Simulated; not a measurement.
# The cost of calculations on NSO2

NSO2 (SMILES O=N[S+]=O) has 4 atoms, and is taken here with a charge of +1 and with spin multiplicity 1. A run at the r²SCAN-D4/def2-SVP level (60 basis functions) finished in 2.9 s, on 1 thread of an Intel Xeon at 2.5 GHz (Skylake/Cascade Lake). Every run below took under ten seconds.

Neighbour distances: S–O 1.42 Å, N–S 1.59 Å, N–O 1.16 Å. Single points, computed with an electronic-structure code. Each one ran with 1 thread of an Intel Xeon at 2.5 GHz (Skylake/Cascade Lake).
- r²SCAN-D4 (def2-SVP, 60 functions; no search from other starts): 2.9 s; energy −602.46225 hartree
- HF (STO-3G, 24 functions): 0.98 s; energy −594.04681 hartree

No cost ratio is given, since the runs differ in settings.

The r²SCAN-D4/def2-SVP run was launched with `dft run input.yaml --threads 1 --pin off --max-ram 2610MiB --events-out events.jsonl --progress --plain --runs-dir runs`.

Each time is the wall time of a single run on a shared host, where other jobs can slow it. The program was a development build of December 2026, and later builds may differ in speed. Unless noted, its times include a search for a lower state from other starts. The results hold for the settings shown, and need not be converged.
